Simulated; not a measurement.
# C5H12MoO3: results and run times by method

C5H12MoO3 has 21 atoms, and is taken here as neutral and with spin multiplicity 3, which need not be its ground state. A run at the PBE0-D4/def2-TZVP level (360 basis functions) finished in 1.9 min, on 4 threads of an Arm Neoverse N1. Every run below took under five minutes.

Neighbour distances include: Mo–O 1.90 to 1.92 Å, Mo–C 1.73 Å, C–C 1.49 to 1.55 Å, O–H 0.97 to 0.98 Å. Single points, computed with an electronic-structure code. Settings: def2-TZVP (360 functions); unrestricted; no search from other starts; core potential. Each one ran with 4 threads of an Arm Neoverse N1.

| Method | Energy (hartree) | Wall time | Notes |
| --- | --- | --- | --- |
| PBE-D4 | −491.33701 | 55 s | started from an earlier run |
| r²SCAN-D4 | −491.60754 | 1.9 min | started from an earlier run |
| PBE0-D4 | −491.30044 | 1.9 min |  |

No ratio to PBE-D4 is drawn for r²SCAN-D4 or PBE0-D4, because of different settings or a start from an earlier run.

The PBE0-D4 run was launched with `dft run in.yaml --threads 4 --pin off --events-out ev --progress --plain --max-ram 4787MiB`.

Each time is the wall time of a single run on a shared host, where other jobs can slow it. The program was a development build of December 2026, and later builds may differ in speed. The results hold for the settings shown, and need not be converged.
